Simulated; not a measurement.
# What PBE and HSE06 cost for CaSi11N16H

The system is a supercell of composition CaSi11N16H. A run at the HSE06 level (29 atoms, 1×1×1 shifted k mesh) finished in 26 s, on 8 threads of an Arm Neoverse V2, building on an earlier run. Every run below took under a minute.

Cell: 29 atoms, edges of 7.663, 7.663 and 5.852 Å, angles of 90°, 90° and 120°, 10.26 Å³ per atom. Single points with forces, run with an electronic-structure code. Settings: a 1×1×1 shifted k mesh; spin-polarised; total moment held. Hardware for each run: 8 threads of an Arm Neoverse V2.
- LDA (plane waves to 420 eV with PAW (an earlier set)): 2.8 s; gap 0.69 eV, largest force 0.322 eV/Å, net moment 1.00 μB
- PBE (plane waves to 550 eV with PAW (an earlier set)): 4.1 s; gap 0.88 eV, largest force 0.019 eV/Å, net moment 1.00 μB
- r²SCAN (plane waves to 500 eV with PAW (an earlier set)): 6.5 s; gap 1.41 eV, largest force 0.390 eV/Å, net moment 1.00 μB
- HSE06 (plane waves to 420 eV with PAW (an earlier set); started from an earlier run; also populations, field gradients and analysis of states): 26 s; gap 2.50 eV, largest force 0.518 eV/Å, net moment 1.00 μB

No ratio to PBE is drawn for r²SCAN or HSE06, since the runs differ in settings. From LDA to HSE06 the gap goes from 0.69 to 2.50 eV. At one k point in this cell, the results of HSE06 may be off.

The HSE06 run was launched with `dft run input.yaml --threads 8 --pin off --max-ram 18841MiB --backend cpu --events-out ev --progress --plain --runs-dir out`.

Times are wall-clock times, each measured once on a host shared with other jobs, which makes it rough. The program was a development build of December 2026, and later builds may differ in speed. With spin, its times can include a search for a lower state. Gaps lie between the cell's highest filled and lowest empty level on the k mesh. The 1×1×1 mesh is coarse, and a denser one would cost more. Results belong to these settings; their convergence is not shown here.
